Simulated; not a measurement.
# How long does PBE0 take for C2H3BrF?

C2H3BrF (SMILES C[C-](F)Br) has 7 atoms, and is taken here with a charge of −1 and with spin multiplicity 3, which need not be its ground state. A run at the PBE0/def2-TZVPD level (198 basis functions) took 11 s, on 2 threads of an Arm Neoverse V1. Every run below took under a minute.

Neighbour distances: C–Br 2.29 Å, C–F 1.41 Å, C–C 1.52 Å, C–H 1.10 to 1.11 Å. Single point, run with an electronic-structure code. Settings: def2-TZVPD (198 functions); unrestricted. PBE0 took 11 s on 2 threads of an Arm Neoverse V1. Result: energy −2751.50627 hartree.

Another geometry was used too. Neighbour distances: C–Br 2.10 Å, C–F 1.44 Å, C–C 1.53 Å, C–H 1.09 to 1.10 Å. Single point, run with an electronic-structure code. Settings: def2-SVPD (128 functions); unrestricted; no search from other starts. r²SCAN-D4 took 6.3 s on 2 threads of an Arm Neoverse V1. Result: energy −2751.38622 hartree.

The PBE0/def2-TZVPD run was launched with `dft run input.yaml --threads 2 --pin off --max-ram 4350MiB --events-out events.jsonl --progress --plain --runs-dir runs`.

Times are wall-clock times, each measured once on a host shared with other jobs, which makes it rough. The program was a development build of December 2026, and later builds may differ in speed. Unless noted, its times include a search for a lower state from other starts. The results hold for the settings shown, and need not be converged.
